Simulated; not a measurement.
# What HF and r²SCAN cost for C4H7BO2S

C4H7BO2S (SMILES CC#CCSB(O)O) has 15 atoms, and is taken here as neutral and with spin multiplicity 1. A run at the r²SCAN-D4/def2-SVP level (151 basis functions) took 1.9 s, on 4 threads of an Arm Neoverse V1. Every run below took under ten seconds.

Neighbour distances include: C–S 1.85 Å, B–S 1.82 Å, B–O 1.35 Å, C–C 1.20 to 1.45 Å. Single points, computed with an electronic-structure code. Each one ran with 4 threads of an Arm Neoverse V1.
- r²SCAN-D4 (def2-SVP, 151 functions; no search from other starts): 1.9 s; energy −729.61920 hartree
- HF (STO-3G, 51 functions): 0.20 s; energy −718.99122 hartree

No ratio is drawn from the two times, since the runs differ in settings.

The r²SCAN-D4/def2-SVP run was launched with `dft run input.yaml --threads 4 --pin off --max-ram 7830MiB --events-out events.jsonl --progress --plain --runs-dir runs`.

Each time is the wall time of a single run on a shared host, where other jobs can slow it. The times of the program are those of a development build of December 2026. Unless noted, its times include a search for a lower state from other starts. Results belong to these settings; their convergence is not shown here.
